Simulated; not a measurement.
The cost of calculations on Pt2H

Pt2H has 3 atoms, and is taken here with a charge of −1 and with spin multiplicity 1. A run at the CCSD(T)/def2-TZVPPD level (135 basis functions) finished in 16 s, on 4 threads of an Arm Neoverse V2, building on an earlier run.

Neighbour distances: Pt–Pt 2.42 Å, Pt–H 1.55 Å. Single points, run with an electronic-structure code. Settings: no search from other starts; core potential. Hardware for each run: 4 threads of an Arm Neoverse V2.

Method        Basis                        Energy (hartree)  Correlation energy (hartree)  HOMO–LUMO gap (eV)  Wall time  Notes
LDA           def2-TZVPD (95 functions)    −238.98827        –                             –                   0.55 s     started from an earlier run
PBE-D4        def2-TZVPD (95 functions)    −239.42486        –                             0.08                0.80 s     started from an earlier run
r²SCAN-D4     def2-TZVPD (95 functions)    −239.42455        –                             0.43                1.7 s      started from an earlier run
HF            def2-TZVPD (95 functions)    −237.37561        –                             5.85                0.85 s     started from an earlier run
CAM-B3LYP-D4  def2-TZVPD (95 functions)    −239.19963        –                             4.12                1.8 s      started from an earlier run
r²SCAN0-D4    def2-TZVPD (95 functions)    −239.27763        –                             2.33                2.0 s      started from an earlier run
ωB97M-V       def2-mTZVP (75 functions)    −239.07255        –                             –                   4.0 s      density fitting; also forces
MP2           def2-TZVPD (95 functions)    −238.33836        −0.96274                      –                   0.70 s     no frozen orbitals; started from an earlier run
RPA@PBE       def2-TZVPD (95 functions)    −238.55425        −1.23233                      –                   2.6 s      no frozen orbitals; started from an earlier run
CCSD(T)       def2-TZVPPD (135 functions)  −238.63911        −1.25924                      –                   16 s       no frozen orbitals; started from an earlier run

No ratio to PBE-D4/def2-TZVPD is drawn for the higher levels, because of different settings or a start from an earlier run. The highest filled level lies above zero in at least one run, where the extra charge is then held only by the finite basis. The T1 diagnostic reaches 0.046, so coupled cluster is less dependable here than usual.

The CCSD(T)/def2-TZVPPD run was launched with:
    dft run in.yaml --threads 4 --pin off --events-out ev --progress --plain --max-ram 3916MiB

Each time is the wall time of a single run on a host shared with other jobs, which makes it rough. The times of the program are those of a development build of December 2026. The results hold for the settings shown, and need not be converged.
